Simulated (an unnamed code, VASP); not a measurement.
# Si32C32N: results and run times by method

The system is a supercell of composition Si32C32N with a charge of −1 per cell. A relaxation of the atoms at the HSE06 level (65 atoms, 1×1×1 shifted k mesh) needed 7.5 min in the unnamed code, on 7 threads of an Arm Neoverse V2.

Starting cell: 65 atoms, edges of 8.714 Å, angles of 90°, 10.18 Å³ per atom. Relaxation of the atoms, computed with the unnamed code. Further output: populations and analysis of states. Settings: plane waves to 420 eV with PAW; a 1×1×1 shifted k mesh; no spin polarisation; symmetry off. HSE06 took 7.5 min on 7 threads of an Arm Neoverse V2. Result: gap 1.97 eV.

The cell is the same as at the start above. Single point with forces and stress, run with VASP 6.6.1. Settings: plane waves to 520 eV with PAW (C, N, Si); a 1×1×1 shifted k mesh; no spin polarisation; symmetry off; PBEsol. Result: largest force 0.546 eV/Å.

The forces show that the atoms are well away from equilibrium. A busy host probably lengthened the run of PBEsol.

Each time is the wall time of a single run on a host shared with other jobs, which makes it rough. The unnamed code was a development build of December 2026, and later builds may differ in speed. Gaps lie between the cell's highest filled and lowest empty level on the k mesh. The 1×1×1 mesh is coarse, and a denser one would cost more. The results hold for the settings shown, and need not be converged.
